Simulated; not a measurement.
# The cost of calculations on LaHO2

LaHO2 has 4 atoms, and is taken here with a charge of +1 and with spin multiplicity 2. A run at the CCSD(T)/def2-TZVPP level (132 basis functions) needed 78 s, on 2 threads of an Arm Neoverse V2, building on an earlier run. Every run below took under five minutes.

Neighbour distances: La–O 2.15 Å, O–O 1.49 Å, La–H 2.16 Å. Single points, run with an electronic-structure code. Settings: unrestricted; core potential. Each one ran with 2 threads of an Arm Neoverse V2.

| Method | Basis | Energy (hartree) | Correlation energy (hartree) | Wall time | Notes |
| --- | --- | --- | --- | --- | --- |
| PBE-D4 | def2-TZVP (108 functions) | −182.22364 | – | 2.9 s | no search from other starts; started from an earlier run |
| r²SCAN-D4 | def2-TZVP (108 functions) | −182.28887 | – | 7.5 s | no search from other starts; started from an earlier run |
| PBE0-D4 | def2-TZVP (108 functions) | −182.17316 | – | 10 s |  |
| CCSD(T) | def2-TZVPP (132 functions) | −181.91791 | −0.73088 | 78 s | 2 frozen orbitals; no search from other starts; started from an earlier run |

No ratio to PBE-D4/def2-TZVP is drawn for r²SCAN-D4/def2-TZVP, PBE0-D4/def2-TZVP or CCSD(T)/def2-TZVPP, because of different settings or a start from an earlier run. The T1 diagnostic reaches 0.059, so coupled cluster is less dependable here than usual.

The CCSD(T)/def2-TZVPP run was launched with `dft run in.yaml --threads 2 --pin off --events-out ev --progress --plain --max-ram 4352MiB`.

Each time is the wall time of a single run on a host shared with other jobs, which makes it rough. The times of the program are those of a development build of December 2026. Unless noted, its times include a search for a lower state from other starts. The results hold for the settings shown, and need not be converged.
